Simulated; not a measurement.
# CsYCdSe3: results and run times by method

The system is a periodic cell of composition CsYCdSe3. A run at the r²SCAN level (6 atoms, 6×6×6 k mesh) finished in 67 s, on 1 thread of an Intel Xeon Gold 6455B (Sapphire Rapids). Every run below took under five minutes.

Starting cell: 6 atoms, edges of 8.093, 8.093 and 4.718 Å, angles of 106.9°, 106.9° and 42.3°, 32.96 Å³ per atom. Relaxation of cell and atoms, run with an electronic-structure code. Settings: plane waves to 420 eV with PAW; a 6×6×6 k mesh; no spin polarisation. PBE took 3.1 min on 1 thread of an Intel Xeon Gold 6455B (Sapphire Rapids). Result: relaxed volume 33.11 Å³/atom, gap 1.26 eV.

Another cell: 6 atoms, edges of 8.109, 8.109 and 4.770 Å, angles of 107.2°, 107.2° and 41.9°, 33.11 Å³ per atom. Single point with forces and stress, computed with an electronic-structure code. Settings: plane waves to 500 eV with PAW; a 6×6×6 k mesh; no spin polarisation. r²SCAN took 67 s on 1 thread of an Intel Xeon Gold 6455B (Sapphire Rapids). Result: gap 1.74 eV, pressure −0.8 GPa, largest force 0.106 eV/Å.

The r²SCAN run was launched with `dft run input.yaml --threads 1 --pin off --max-ram 2560MiB --backend cpu --events-out ev --progress --plain --runs-dir out`.

Each time is the wall time of a single run on a shared host, where other jobs can slow it. The program was a development build of December 2026, and later builds may differ in speed. Gaps are read on the k mesh, which can miss the band edges. Results belong to these settings; their convergence is not shown here.
